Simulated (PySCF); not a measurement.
# C5H2FN: results and run times by method

C5H2FN (SMILES N#CC=C1C=C1F) has 9 atoms, and is taken here as neutral and with spin multiplicity 1. An NMR calculation at the PBE0/pcSseg-1 level (129 basis functions) needed 25 s in PySCF, on 1 thread of an AMD EPYC 7571. Every run below took under a minute.

Neighbour distances: C–F 1.30 Å, C–N 1.15 Å, C–C 1.32 to 1.46 Å, C–H 1.06 to 1.08 Å. NMR calculations, computed with PySCF 2.14.0 (with in-house routines). Settings: density fitting. Each run used 1 thread of an AMD EPYC 7571.

| Method | Basis | Mean C shielding (ppm) | Mean H shielding (ppm) | HOMO–LUMO gap (eV) | Wall time | Notes |
| --- | --- | --- | --- | --- | --- | --- |
| PBE | 3-21G (67 functions) | 102.4 | 27.46 | 4.09 | 7.6 s | continuum solvent, chloroform |
| PBE0 | pcSseg-1 (129 functions) | 67.5 | 26.36 | 5.82 | 25 s | also field gradients and fields on a grid |

No cost ratio is given, since the runs differ in settings.

Each time is the wall time of a single run on a shared host, where other jobs can slow it. The results hold for the settings shown, and need not be converged.
